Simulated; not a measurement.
# C8H10: results and run times by method

C8H10 (SMILES CC(C)=C1C=CC=C1) has 18 atoms, and is taken here as neutral and with spin multiplicity 1. A run at the B2PLYP/def2-TZVPP level took 9.0 s, on 8 threads of an Arm Neoverse V2. Every run below took under ten seconds.

Neighbour distances: C–C 1.35 to 1.49 Å, C–H 1.08 to 1.10 Å. Single points, run with an electronic-structure code. Settings: def2-TZVPP. Each run used 8 threads of an Arm Neoverse V2.

| Method | Energy (hartree) | Wall time | Notes |
| --- | --- | --- | --- |
| LDA | −308.04203 | 1.7 s |  |
| PBE-D4 | −310.53766 | 2.6 s |  |
| r²SCAN-D4 | −310.75731 | 4.8 s |  |
| B3LYP-D4 | −310.97888 | 3.3 s |  |
| PBE0-D4 | −310.57497 | 3.2 s |  |
| ωB97M-V | −310.79431 | 9.2 s |  |
| B2PLYP | −310.65470 | 9.0 s | 8 frozen orbitals |

With matching settings and hardware, r²SCAN-D4 took about 1.8 times as long as PBE-D4, ωB97M-V about 3.5 times and B2PLYP about 3.5 times.

The B2PLYP run was launched with `dft run input.yaml --threads 8 --pin off --max-ram 22528MiB --backend cpu --events-out ev --progress --plain --runs-dir out`.

Times are wall-clock times, each measured once on a shared host, where other jobs can slow it. The times of the program are those of a development build of December 2026. Unless noted, its times include a search for a lower state from other starts. The results hold for the settings shown, and need not be converged.
